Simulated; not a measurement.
# C4H9I at 9 levels of theory: results, times and hardware

C4H9I (SMILES CCCCI) has 14 atoms, and is taken here as neutral and with spin multiplicity 1. A run at the CCSD(T)/cc-pVTZ-PP-on-I_cc-pVTZ level (277 basis functions) needed 3.2 min, on 4 threads of an AMD EPYC 9R45 (Zen 5). Every run below took under five minutes.

Neighbour distances: C–I 2.18 Å, C–C 1.51 to 1.53 Å, C–H 1.09 to 1.10 Å. Single points, run with an electronic-structure code. Settings: core potential. Each run used 4 threads of an AMD EPYC 9R45 (Zen 5).

| Method | Basis | Energy (hartree) | Correlation energy (hartree) | Wall time | Notes |
| --- | --- | --- | --- | --- | --- |
| LDA | def2-TZVP (228 functions) | −453.68703 | – | 0.64 s |  |
| PBE | def2-TZVP (228 functions) | −455.37297 | – | 0.96 s |  |
| r²SCAN | def2-TZVP (228 functions) | −455.62834 | – | 1.7 s |  |
| HF | def2-TZVP (228 functions) | −453.43296 | – | 1.1 s |  |
| B3LYP | def2-TZVP (228 functions) | −455.71948 | – | 1.3 s |  |
| PBE0 | def2-TZVP (228 functions) | −455.43077 | – | 1.2 s |  |
| ωB97X-V | def2-TZVP (228 functions) | −455.56021 | – | 3.4 s |  |
| MP2 | cc-pVTZ-PP-on-I_cc-pVTZ (277 functions) | −452.34977 | −0.91544 | 2.4 s | 8 frozen orbitals |
| CCSD(T) | cc-pVTZ-PP-on-I_cc-pVTZ (277 functions) | −452.44036 | −1.00602 | 3.2 min | 8 frozen orbitals |

With matching settings and hardware, PBE0/def2-TZVP took about 0.73 times as long as r²SCAN/def2-TZVP. A ratio under one can come from fewer iterations or a quieter host. No ratio to r²SCAN/def2-TZVP is drawn for MP2/cc-pVTZ-PP-on-I_cc-pVTZ or CCSD(T)/cc-pVTZ-PP-on-I_cc-pVTZ, since the runs differ in settings. MP2/cc-pVTZ-PP-on-I_cc-pVTZ gives 91 % of the correlation energy of CCSD(T)/cc-pVTZ-PP-on-I_cc-pVTZ.

The CCSD(T)/cc-pVTZ-PP-on-I_cc-pVTZ run was launched with `dft run input.yaml --threads 4 --pin off --max-ram 16384MiB --backend cpu --events-out ev --progress --plain --runs-dir out`.

Times are wall-clock times, each measured once on a host shared with other jobs, which makes it rough. The program was a development build of December 2026, and later builds may differ in speed. Unless noted, its times include a search for a lower state from other starts. The results hold for the settings shown, and need not be converged.
